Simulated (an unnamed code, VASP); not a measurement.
Na7 at 2 levels of theory: results, times and hardware

The system is a slab of composition Na7. A run at the r²SCAN level (7 atoms, 11×11×1 k mesh) took 34 s in the unnamed code, on 2 threads of an Intel Xeon at 2.3 GHz.

Starting cell: 7 atoms, edges of 4.230, 3.663 and 33.946 Å, angles of 90°, 90° and 54.7°. Relaxation of the atoms, run with VASP 6.6.1. Further output: fields on a grid. Settings: plane waves to 520 eV with PAW (Na_pv); a 12×12×1 k mesh; no spin polarisation; PBE. Result: no gap.

The cell is the same as at the start above. Single point with forces, run with the unnamed code. Settings: plane waves to 500 eV with PAW; an 11×11×1 k mesh; no spin polarisation. r²SCAN took 34 s on 2 threads of an Intel Xeon at 2.3 GHz. Result: no gap, largest force 0.045 eV/Å.

The r²SCAN run was launched with:
    dft run input.yaml --threads 2 --pin off --max-ram 4096MiB --backend cpu --events-out ev --progress --plain --runs-dir out

Times are wall-clock times, each measured once on a host shared with other jobs, which makes it rough. The times of the unnamed code are those of a development build of December 2026. The results hold for the settings shown, and need not be converged.
